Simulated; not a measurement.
# CH9BOSi2 at 8 levels of theory: results, times and hardware

CH9BOSi2 (SMILES [SiH3]BOC[SiH3]) has 14 atoms, and is taken here as neutral and with spin multiplicity 1. A run at the CCSD(T)/def2-TZVPP level (303 basis functions) finished in 18 min, on 4 threads of an Arm Neoverse V1.

Neighbour distances include: Si–C 1.90 Å, B–Si 2.02 Å, C–O 1.43 Å, B–O 1.34 Å. Single points, run with an electronic-structure code. Each run used 4 threads of an Arm Neoverse V1.

| Method | Basis | Energy (hartree) | Correlation energy (hartree) | HOMO–LUMO gap (eV) | Dipole (D) | Wall time | Notes |
| --- | --- | --- | --- | --- | --- | --- | --- |
| PBE-D4 | def2-TZVPP (303 functions) | −722.16546 | – | 4.49 | 1.81 | 4.0 s | also forces |
| r²SCAN-D4 | def2-TZVPP (303 functions) | −722.51403 | – | 5.00 | 1.78 | 7.5 s | also forces |
| PBE0-D4 | def2-TZVPP (303 functions) | −722.24075 | – | 6.71 | – | 4.7 s |  |
| ωB97M-V | def2-TZVPP (303 functions) | −722.53002 | – | 10.81 | 1.83 | 18 s | also forces |
| ωB97X-V | def2-TZVPP (303 functions) | −722.51892 | – | 11.23 | – | 12 s |  |
| B2PLYP | def2-TZVPP (303 functions) | −722.28812 | – | – | – | 8.5 s | 13 frozen orbitals |
| MP2 | def2-QZVPP (581 functions) | −721.44584 | −0.81992 | – | – | 46 s | 13 frozen orbitals |
| CCSD(T) | def2-TZVPP (303 functions) | −721.46592 | −0.86490 | – | – | 18 min | 13 frozen orbitals |

On like hardware and at like settings, r²SCAN-D4/def2-TZVPP took about 1.9 times as long as PBE-D4/def2-TZVPP, and ωB97M-V/def2-TZVPP about 4.5 times. No ratio to PBE-D4/def2-TZVPP is drawn for the other higher levels, since the runs differ in settings.

The CCSD(T)/def2-TZVPP run was launched with `dft run in.yaml --threads 4 --pin off --events-out ev --progress --plain --max-ram 10444MiB`.

Times are wall-clock times, each measured once on a shared host, where other jobs can slow it. The program was a development build of December 2026, and later builds may differ in speed. Unless noted, its times include a search for a lower state from other starts. The results hold for the settings shown, and need not be converged.
